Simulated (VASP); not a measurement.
# The cost of calculations on ZrSnSe2S2

The system is an interface cell of composition ZrSnSe2S2. A run at the HSE06 level (6 atoms, 6×6×1 k mesh) finished in 53 min in VASP, with 4 MPI ranks on an Intel Xeon Platinum 8375C (Ice Lake).

Cell: 6 atoms, edges of 3.709, 3.709 and 24.320 Å, angles of 90°, 90° and 120°. Single points with forces and stress, run with VASP 6.6.1. Settings: plane waves to 400 eV with PAW (S, Se, Sn_d, Zr_sv); no spin polarisation.

| Method | k mesh | Gap (eV) | Largest force (eV/Å) | Wall time | Hardware |
| --- | --- | --- | --- | --- | --- |
| PBE-D3(BJ) | 12×12×1 | 0.13 | 0.018 | 3.3 min | 1 MPI rank, Intel Xeon |
| HSE06 | 6×6×1 | 0.77 | 0.536 | 53 min | 4 MPI ranks, Intel Xeon Platinum 8375C (Ice Lake) |

No ratio is drawn from the two times, since the runs differ in hardware and settings. The time of HSE06 includes a first step with PBE, which took 31 s.

Each step of the HSE06 run was launched with `mpirun -np 4 vasp_std > vasp.out`.

Times are wall-clock times, each measured once on a host shared with other jobs, which makes it rough. Gaps lie between the cell's highest filled and lowest empty level on the k mesh. Results belong to these settings; their convergence is not shown here.
